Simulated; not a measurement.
# C2H8OSi2: results and run times by method

C2H8OSi2 (SMILES C=C[SiH2][SiH2]O) has 13 atoms, and is taken here as neutral and with spin multiplicity 1. A run at the CCSD(T)/def2-TZVPP level (289 basis functions) took 2.0 min, on 4 threads of an Intel Xeon at 2.6 GHz.

Neighbour distances include: Si–Si 2.35 Å, Si–O 1.66 Å, Si–C 1.87 Å, C–C 1.33 Å. Single points, run with an electronic-structure code. Each one ran with 4 threads of an Intel Xeon at 2.6 GHz.

| Method | Basis | Energy (hartree) | Correlation energy (hartree) | HOMO–LUMO gap (eV) | Dipole (D) | Wall time | Notes |
| --- | --- | --- | --- | --- | --- | --- | --- |
| LDA | def2-TZVPP (289 functions) | −731.69220 | – | 4.31 | – | 1.5 s |  |
| BLYP-D4 | def2-TZVPP (289 functions) | −735.28843 | – | 4.47 | – | 2.2 s |  |
| B97M-V | def2-TZVPP (289 functions) | −735.16289 | – | 4.91 | – | 7.5 s |  |
| r²SCAN-D4 | def2-TZVPP (289 functions) | −735.19190 | – | 4.88 | 1.83 | 4.0 s | also forces |
| BHLYP-D4 | def2-TZVPP (289 functions) | −735.25876 | – | 8.49 | – | 3.0 s |  |
| HSE06-D4 | def2-TZVPP (289 functions) | −734.89022 | – | 5.71 | – | 3.3 s |  |
| PBE0-D4 | def2-TZVPP (289 functions) | −734.91255 | – | 6.48 | – | 3.1 s |  |
| B2PLYP | def2-TZVPP (289 functions) | −734.96440 | – | – | – | 5.5 s | 13 frozen orbitals |
| MP2 | def2-QZVPP (551 functions) | −734.12628 | −0.87172 | – | – | 22 s | 13 frozen orbitals |
| RPA@PBE | def2-TZVPP (289 functions) | −734.56271 | −1.39894 | – | – | 5.5 s | 13 frozen orbitals |
| CCSD(T) | def2-TZVPP (289 functions) | −734.13335 | −0.90423 | – | – | 2.0 min | 13 frozen orbitals |

With matching settings and hardware, B2PLYP/def2-TZVPP took about 3.7 times as long as LDA/def2-TZVPP, RPA@PBE/def2-TZVPP about 3.7 times and CCSD(T)/def2-TZVPP about 80 times. No ratio to LDA/def2-TZVPP is drawn for r²SCAN-D4/def2-TZVPP or MP2/def2-QZVPP, since the runs differ in settings.

The CCSD(T)/def2-TZVPP run was launched with `dft run in.yaml --threads 4 --pin off --events-out ev --progress --plain --max-ram 10444MiB`.

Each time is the wall time of a single run on a host shared with other jobs, which makes it rough. The program was a development build of December 2026, and later builds may differ in speed. Unless noted, its times include a search for a lower state from other starts. The results hold for the settings shown, and need not be converged.
